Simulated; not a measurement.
The cost of calculations on P2SeS

P2SeS (SMILES S1P2#P1[Se]2) has 4 atoms, and is taken here as neutral and with spin multiplicity 3, which need not be its ground state. A run at the PBE0/def2-TZVPD level (189 basis functions) finished in 46 s, on 2 threads of an Intel Xeon at 2.5 GHz (Skylake/Cascade Lake). Every run below took under a minute.

Neighbour distances: P–Se 2.31 Å, P–S 2.16 Å, P–P 2.13 Å. Single point, run with an electronic-structure code. Settings: def2-TZVPD (189 functions); unrestricted. PBE0 took 46 s on 2 threads of an Intel Xeon at 2.5 GHz (Skylake/Cascade Lake). Result: energy −3481.76521 hartree.

Another geometry was used too. Neighbour distances: P–Se 2.30 Å, P–S 2.15 Å, P–P 2.13 Å. Single point, computed with an electronic-structure code. Settings: def2-SVP (86 functions); unrestricted; no search from other starts. r²SCAN-D4 took 6.3 s on 2 threads of an Intel Xeon at 2.5 GHz (Skylake/Cascade Lake). Result: energy −3481.68185 hartree.

The PBE0/def2-TZVPD run was launched with:
    dft run input.yaml --threads 2 --pin off --max-ram 4350MiB --events-out events.jsonl --progress --plain --runs-dir runs

Each time is the wall time of a single run on a host shared with other jobs, which makes it rough. The times of the program are those of a development build of December 2026. Unless noted, its times include a search for a lower state from other starts. Results belong to these settings; their convergence is not shown here.
